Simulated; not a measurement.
# Ba5Sr3Sn8O24 at 2 levels of theory: results, times and hardware

The system is a periodic cell of composition Ba5Sr3Sn8O24. A run at the HSE06+SOC level (40 atoms, 1×1×1 k mesh) took 63 s, on one NVIDIA GB300 GPU and 8 threads of an Arm Neoverse V2. Every run below took under five minutes.

Cell: 40 atoms, space group P1, edges of 8.193 Å, angles of 90°, 13.75 Å³ per atom. Single point with forces, populations and analysis of states, run with an electronic-structure code. Settings: plane waves to 420 eV with PAW; a 1×1×1 k mesh; noncollinear spin. HSE06+SOC took 63 s on one NVIDIA GB300 GPU and 8 threads of an Arm Neoverse V2. Result: gap 3.00 eV, largest force 0.096 eV/Å.

Starting cell: 40 atoms, edges of 8.196 Å, angles of 90°, 13.76 Å³ per atom. Relaxation of the atoms and part of the cell, run with an electronic-structure code. Further output: populations. Settings: plane waves to 420 eV with PAW; a 1×1×1 shifted k mesh; no spin polarisation; symmetry off. PBEsol took 11 s on one NVIDIA GB300 GPU and 8 threads of an Arm Neoverse V2. Result: relaxed volume 13.75 Å³/atom, gap 2.71 eV.

The HSE06+SOC run was launched with `dft run in.yaml --threads 8 --pin off --max-ram 118750MiB --runs-dir r --events-out ev --progress --plain --backend cuda --devices 0,`.

Each time is the wall time of a single run on a shared host, where other jobs can slow it. Other jobs may have used the GPU too. The program was a development build of December 2026, and later builds may differ in speed. With spin, its times can include a search for a lower state. Gaps are read on the k mesh, which can miss the band edges. The 1×1×1 mesh is coarse, and a denser one would cost more. The results hold for the settings shown, and need not be converged.
